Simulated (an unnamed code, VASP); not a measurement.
# LiCuO2: results and run times by method

The system is a crystal of composition LiCuO2.

Starting cell: 4 atoms, space group C2/m, edges of 3.143, 3.143 and 5.509 Å, angles of 116.5°, 116.5° and 51.3°, 9.23 Å³ per atom. Relaxations at fixed volume, computed with the unnamed code. Further output: populations. Settings: plane waves to 420 eV with PAW; a 10×10×6 k mesh; spin-polarised; started from an earlier run. Each run used 4 threads of an Arm Neoverse V2.
- BLYP+U (U = 4 eV on Cu): 17 s; gap 0.55 eV
- RPBE+U (U = 4 eV on Cu): 16 s; gap 0.55 eV

No cost ratio is given, because of a start from an earlier run.

Another cell: 8 atoms, space group C2/m, edges of 3.236, 5.707 and 6.237 Å, angles of 47.8°, 76.2° and 62°, 9.35 Å³ per atom. Single point with forces and stress, run with VASP 6.6.1. Settings: plane waves to 520 eV with PAW (Cu, Li_sv, O); a 6×5×4 k mesh; no spin polarisation. r²SCAN result: gap 1.22 eV, largest force 4.201 eV/Å.

The forces show that the atoms are well away from equilibrium. r²SCAN includes a first step with PBE.

Each step of the r²SCAN run was launched with `mpirun -np 1 vasp_std > vasp.out`.

Times are wall-clock times, each measured once on a host shared with other jobs, which makes it rough. The unnamed code was a development build of December 2026, and later builds may differ in speed. Gaps are read on the k mesh, which can miss the band edges. Some runs may not have reached the lowest state. Results belong to these settings; their convergence is not shown here.
